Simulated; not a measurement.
# The cost of calculations on CH6BIn

CH6BIn has 9 atoms, and is taken here with a charge of +1 and with spin multiplicity 2. A run at the ωB97X-V/def2-mTZVPP level (104 basis functions) needed 25 s, on 2 threads of an Arm Neoverse V2. Every run below took under a minute.

Neighbour distances include: In–B 2.25 Å, B–C 1.55 Å, In–H 1.74 Å, C–H 1.09 to 1.10 Å. Single point, run with an electronic-structure code. Settings: def2-mTZVPP (104 functions); unrestricted; core potential. ωB97X-V took 25 s on 2 threads of an Arm Neoverse V2. Result: energy −256.28768 hartree.

Another geometry was used too. Neighbour distances include: In–B 2.31 Å, B–C 1.50 Å, In–H 1.74 Å, C–H 1.05 to 1.15 Å. The geometry need not be a minimum. Single point with forces, computed with an electronic-structure code. Settings: STO-3G (43 functions); restricted open-shell; scalar-relativistic. CAM-B3LYP took 1.9 s on 2 threads of an Arm Neoverse V2. Result: energy −5846.65596 hartree.

The ωB97X-V/def2-mTZVPP run was launched with `dft run in.yaml --threads 2 --pin off --events-out ev --progress --plain --max-ram 4352MiB`.

Times are wall-clock times, each measured once on a shared host, where other jobs can slow it. The program was a development build of December 2026, and later builds may differ in speed. Unless noted, its times include a search for a lower state from other starts. Results belong to these settings; their convergence is not shown here.
